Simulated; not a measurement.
# What PBE and HSE06 cost for Zn48O47

The system is a supercell of composition Zn48O47 with a charge of +2 per cell. A run at the HSE06 level (95 atoms, 1×1×1 k mesh) finished in 79 s, on one NVIDIA H100 GPU and 4 threads of an AMD EPYC 7R13 (Zen 3). Every run below took under five minutes.

Cell: 95 atoms, edges of 9.690, 11.189 and 10.429 Å, angles of 90°, 11.90 Å³ per atom. Single points with forces, populations and analysis of states, computed with an electronic-structure code. Settings: no spin polarisation. Each run used one NVIDIA H100 GPU and 4 threads of an AMD EPYC 7R13 (Zen 3).
- PBE (plane waves to 420 eV with PAW; 1×1×1 shifted mesh; symmetry off): 12 s; gap 1.65 eV, largest force 0.177 eV/Å
- PBEsol (plane waves to 420 eV with PAW; 1×1×1 mesh): 16 s; gap 0.55 eV, largest force 0.048 eV/Å
- r²SCAN (plane waves to 500 eV with PAW; 1×1×1 shifted mesh; symmetry off): 16 s; gap 1.96 eV, largest force 0.063 eV/Å
- HSE06 (plane waves to 420 eV with PAW; 1×1×1 mesh): 79 s; gap 2.35 eV, largest force 0.138 eV/Å

No ratio to PBE is drawn for r²SCAN or HSE06, since the runs differ in settings. The gap is 1.80 eV wider with HSE06 than with PBEsol.

The HSE06 run was launched with `dft run in.yaml --threads 4 --pin off --max-ram 61750MiB --runs-dir r --events-out ev --progress --plain --backend cuda --devices 0, --max-vram 37GiB`.

Each time is the wall time of a single run on a host shared with other jobs, which makes it rough. Other jobs may have used the GPU too. The times of the program are those of a development build of December 2026. Gaps lie between the cell's highest filled and lowest empty level on the k mesh. The results hold for the settings shown, and need not be converged.
